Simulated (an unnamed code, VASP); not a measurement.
# How long does r²SCAN take for Zn3SbN3?

The system is a crystal of composition Zn3SbN3. A relaxation of cell and atoms at the r²SCAN+rVV10 level (7 atoms, 4×8×4 k mesh) needed 3.1 h in VASP, with 1 MPI rank on an Intel Xeon (Emerald Rapids).

Starting cell: 7 atoms, space group Pm, edges of 5.575, 3.184 and 5.275 Å, angles of 90°, 79.2° and 90°, 13.14 Å³ per atom. Relaxation of cell and atoms, computed with VASP 6.6.1. Settings: plane waves to 660 eV with PAW (N, Sb, Zn); a 4×8×4 k mesh; no spin polarisation. r²SCAN+rVV10 took 3.1 h with 1 MPI rank on an Intel Xeon (Emerald Rapids). Result: relaxed volume 13.02 Å³/atom, no gap.

The time of r²SCAN+rVV10 includes a first relaxation with PBE, which took 50 min.

Starting cell: 7 atoms, space group Pm, edges of 5.419, 3.291 and 5.695 Å, angles of 90°, 90.6° and 90°, 14.51 Å³ per atom. Relaxation of cell and atoms, computed with the unnamed code. Settings: plane waves to 420 eV with PAW; a 4×6×4 k mesh; no spin polarisation; PBEsol. Result: relaxed volume 13.14 Å³/atom, no gap.

Each step of the r²SCAN+rVV10 run was launched with `mpirun -np 1 vasp_std > vasp.out`.

Times are wall-clock times, each measured once on a shared host, where other jobs can slow it. The unnamed code was a development build of December 2026. The results hold for the settings shown, and need not be converged.
